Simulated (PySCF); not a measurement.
# C6H11BO2 at 2 levels of theory: results, times and hardware

C6H11BO2 (SMILES C=CCC1CCOBO1) has 20 atoms, and is taken here as neutral and with spin multiplicity 1. An NMR calculation at the PBE0/pcSseg-1 level (208 basis functions) finished in 69 s in PySCF, on 1 thread of an Arm Neoverse N1.

Neighbour distances include: C–O 1.41 to 1.42 Å, B–O 1.36 Å, C–C 1.33 to 1.53 Å, C–H 1.09 to 1.11 Å. NMR calculations, run with PySCF 2.14.0 (with in-house routines). Settings: pcSseg-1 (208 functions); density fitting. Each one ran with 1 thread of an Arm Neoverse N1.

| Method | Mean C shielding (ppm) | Mean H shielding (ppm) | HOMO–LUMO gap (eV) | Wall time | Notes |
| --- | --- | --- | --- | --- | --- |
| PBE | 98.0 | 27.48 | 5.48 | 94 s |  |
| PBE0 | 103.5 | 27.62 | 7.70 | 69 s | also field gradients |

No cost ratio is given, since the runs differ in settings.

Each time is the wall time of a single run on a shared host, where other jobs can slow it. The results hold for the settings shown, and need not be converged.
